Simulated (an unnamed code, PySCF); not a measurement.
# CH9NOSi2: results and run times by method

CH9NOSi2 (SMILES CO[SiH](N)[SiH3]) has 14 atoms, and is taken here as neutral and with spin multiplicity 1. A run at the CCSD(T)/def2-TZVPP level (303 basis functions) took 4.5 s in the unnamed code, on one NVIDIA H100 GPU and 2 threads of an AMD EPYC 7R13 (Zen 3).

Neighbour distances include: Si–Si 2.35 Å, Si–O 1.65 Å, Si–N 1.70 Å, C–O 1.41 Å. Single points, run with the unnamed code. Hardware for each run: one NVIDIA H100 GPU and 2 threads of an AMD EPYC 7R13 (Zen 3).

| Method | Basis | Energy (hartree) | Correlation energy (hartree) | HOMO–LUMO gap (eV) | Dipole (D) | Wall time | Notes |
| --- | --- | --- | --- | --- | --- | --- | --- |
| PBE-D4 | def2-TZVPP (303 functions) | −752.12681 | – | 5.37 | 0.99 | 2.6 s | also forces |
| r²SCAN-D4 | def2-TZVPP (303 functions) | −752.48623 | – | 5.96 | 0.97 | 2.6 s | also forces |
| PBE0-D4 | def2-TZVPP (303 functions) | −752.19841 | – | 7.50 | – | 2.2 s |  |
| ωB97M-V | def2-TZVPP (303 functions) | −752.50830 | – | 11.28 | 0.92 | 3.8 s | also forces |
| ωB97X-V | def2-TZVPP (303 functions) | −752.48770 | – | 11.80 | – | 4.2 s |  |
| B2PLYP | def2-TZVPP (303 functions) | −752.25591 | – | – | – | 4.3 s | 13 frozen orbitals |
| MP2 | def2-QZVPP (581 functions) | −751.41381 | −0.94240 | – | – | 3.9 s | 13 frozen orbitals |
| CCSD(T) | def2-TZVPP (303 functions) | −751.41432 | −0.96991 | – | – | 4.5 s | 13 frozen orbitals |

No ratio to PBE-D4/def2-TZVPP is drawn for the higher levels, because of different settings or a GPU on a shared host.

Another geometry was used too. Neighbour distances include: Si–Si 2.34 Å, Si–O 1.67 Å, Si–N 1.72 Å, C–O 1.40 Å. NMR calculations, run with PySCF 2.14.0 (with in-house routines). Settings: density fitting. Hardware for each run: 1 thread of an Arm Neoverse V1.

| Method | Basis | Mean C shielding (ppm) | Mean H shielding (ppm) | HOMO–LUMO gap (eV) | Notes |
| --- | --- | --- | --- | --- | --- |
| PBE | pcSseg-2 (320 functions) | 124.8 | 27.91 | 5.34 |  |
| PBE0 | pcSseg-1 (144 functions) | 132.6 | 28.13 | 7.80 | continuum solvent, cyclohexane |

The CCSD(T)/def2-TZVPP run was launched with `dft run in.yaml --threads 2 --pin off --events-out ev --progress --plain --max-ram 22528MiB --backend cuda --devices 0, --max-vram 18GiB`.

Each time is the wall time of a single run on a shared host, where other jobs can slow it. Other jobs may have used the GPU too. The unnamed code was a development build of December 2026, and later builds may differ in speed. Unless noted, its times include a search for a lower state from other starts. The results hold for the settings shown, and need not be converged.
